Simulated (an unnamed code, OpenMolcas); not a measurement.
# What PBE and CCSD(T) cost for C2H5ClSi

C2H5ClSi (SMILES ClC1C[SiH2]1) has 9 atoms, and is taken here as neutral and with spin multiplicity 3, which need not be its ground state. A run at the CCSD(T)/def2-SVP level (89 basis functions) needed 62 s in the unnamed code, on 1 thread of an Intel Xeon Platinum 8488C (Sapphire Rapids).

Neighbour distances include: C–Cl 1.76 Å, Si–C 1.85 Å, C–C 1.53 Å, Si–H 1.47 to 1.48 Å. Single points, computed with the unnamed code. Settings: def2-SVP (89 functions); unrestricted. Each run used 1 thread of an Intel Xeon Platinum 8488C (Sapphire Rapids).

| Method | Energy (hartree) | Correlation energy (hartree) | Wall time | Notes |
| --- | --- | --- | --- | --- |
| BLYP | −828.32936 | – | 11 s |  |
| PBE | −827.94555 | – | 9.9 s |  |
| r²SCAN | −828.28969 | – | 20 s |  |
| HF | −826.53833 | – | 8.1 s |  |
| B3LYP | −828.41778 | – | 15 s |  |
| HSE06 | −827.99903 | – | 17 s |  |
| PBE0 | −828.01782 | – | 17 s |  |
| PBE-QIDH | −827.77456 | – | 17 s | 12 frozen orbitals |
| MP2 | −827.03674 | −0.49841 | 6.6 s | 12 frozen orbitals |
| RPA@PBE0 | −827.29208 | −0.78193 | 26 s | 12 frozen orbitals |
| CCSD(T) | −827.10833 | −0.57000 | 62 s | 12 frozen orbitals |

No ratio to PBE is drawn for the higher levels, because of different settings or searches for a lower state. MP2 gives 87 % of the correlation energy of CCSD(T).

The geometry is the same as above. Single points, run with OpenMolcas 26.06. Settings: def2-SVP (89 functions). Each run used 1 thread of an Intel Xeon 6975P-C (Granite Rapids).

| Method | Energy (hartree) | Dipole (D) | Notes |
| --- | --- | --- | --- |
| PBE | −827.94555 | 1.78 | unrestricted |
| r²SCAN | −828.28972 | 2.03 | unrestricted |
| HF | −826.53833 | 2.69 | unrestricted |
| PBE0 | −828.01782 | 2.13 | unrestricted |
| CCSD(T) | −827.10839 | – | 12 frozen orbitals; restricted open-shell |

The CCSD(T) (unnamed code) run was launched with `dft run molecule.yaml --threads 1 --pin off --max-ram 3480MiB --events-out events.jsonl --progress --plain --runs-dir runs`.

Times are wall-clock times, each measured once on a shared host, where other jobs can slow it. The times of the unnamed code are those of a development build of December 2026. Unless noted, its times include a search for a lower state from other starts. The results hold for the settings shown, and need not be converged.
